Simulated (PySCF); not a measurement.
# What PBE and CCSD(T) cost for HfHI3

HfHI3 has 5 atoms, and is taken here as neutral and with spin multiplicity 1. A run at the CCSD(T)/def2-SVP level (115 basis functions) needed 5.1 min in PySCF, on 2 threads of an Intel Xeon Platinum 8259CL (Cascade Lake).

Neighbour distances: Hf–I 2.68 Å, Hf–H 1.82 Å. Single points, run with PySCF 2.14.0. Settings: density fitting; core potential. Hardware for each run: 2 threads of an Intel Xeon Platinum 8259CL (Cascade Lake).

| Method | Basis | Energy (hartree) | Correlation energy (hartree) | HOMO–LUMO gap (eV) | Dipole (D) | Wall time | Notes |
| --- | --- | --- | --- | --- | --- | --- | --- |
| PBE-D4 | def2-TZVPP (220 functions) | −941.93071 | – | 3.63 | 0.64 | 35 s |  |
| SVWN5 | def2-TZVPP (220 functions) | −940.60479 | – | 3.55 | 0.63 | 28 s |  |
| r²SCAN-D4 | def2-TZVPP (220 functions) | −942.32013 | – | 4.08 | 0.58 | 44 s |  |
| B3LYP-D4 | def2-TZVPP (220 functions) | −942.25822 | – | 5.05 | 0.55 | 21 s |  |
| PBE0-D4 | def2-TZVPP (220 functions) | −941.97736 | – | 5.47 | 0.52 | 20 s |  |
| ωB97M-V | def2-TZVPP (220 functions) | −941.80810 | – | 9.42 | 0.45 | 90 s |  |
| B2PLYP | def2-TZVPP (220 functions) | −941.34237 | – | – | – | 22 s | 12 frozen orbitals |
| MP2 | def2-TZVPP (220 functions) | −940.07109 | −1.81040 | – | – | 9.3 s | 12 frozen orbitals |
| CCSD(T) | def2-SVP (115 functions) | −938.82187 | −0.61475 | – | – | 5.1 min | 12 frozen orbitals |

On like hardware and at like settings, ωB97M-V/def2-TZVPP took about 2.6 times as long as PBE-D4/def2-TZVPP, B2PLYP/def2-TZVPP about 0.64 times and MP2/def2-TZVPP about 0.27 times. A ratio under one can come from fewer iterations or a quieter host. No ratio to PBE-D4/def2-TZVPP is drawn for CCSD(T)/def2-SVP, since the runs differ in settings.

The CCSD(T)/def2-SVP run was launched with `python input.py`.

Each time is the wall time of a single run on a shared host, where other jobs can slow it. The results hold for the settings shown, and need not be converged.
